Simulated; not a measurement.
# Timings for CH3NO4Ti: LDA and PBE0

CH3NO4Ti has 10 atoms, and is taken here with a charge of +1 and with spin multiplicity 2. A run at the PBE0/def2-SVPD level (190 basis functions) needed 4.7 min, on 2 threads of an Intel Xeon Platinum 8488C (Sapphire Rapids). Every run below took under five minutes.

Neighbour distances include: Ti–O 1.77 Å, Ti–N 1.90 Å, C–O 1.17 Å, C–N 1.20 Å. Single point, computed with an electronic-structure code. Settings: def2-SVPD (190 functions); unrestricted. PBE0 took 4.7 min on 2 threads of an Intel Xeon Platinum 8488C (Sapphire Rapids). Result: energy −1243.87564 hartree.

Another geometry was used too. Neighbour distances include: Ti–O 1.78 to 1.79 Å, Ti–N 1.91 Å, C–O 1.17 Å, C–N 1.20 Å. Single point, computed with an electronic-structure code. Settings: cc-pVTZ (290 functions); unrestricted. LDA took 17 s on 4 threads of an Arm Neoverse V2. Result: energy −1240.13560 hartree.

The PBE0/def2-SVPD run was launched with `dft run input.yaml --threads 2 --pin off --max-ram 6090MiB --events-out events.jsonl --progress --plain --runs-dir runs`.

Each time is the wall time of a single run on a host shared with other jobs, which makes it rough. The times of the program are those of a development build of December 2026. Unless noted, its times include a search for a lower state from other starts. Results belong to these settings; their convergence is not shown here.
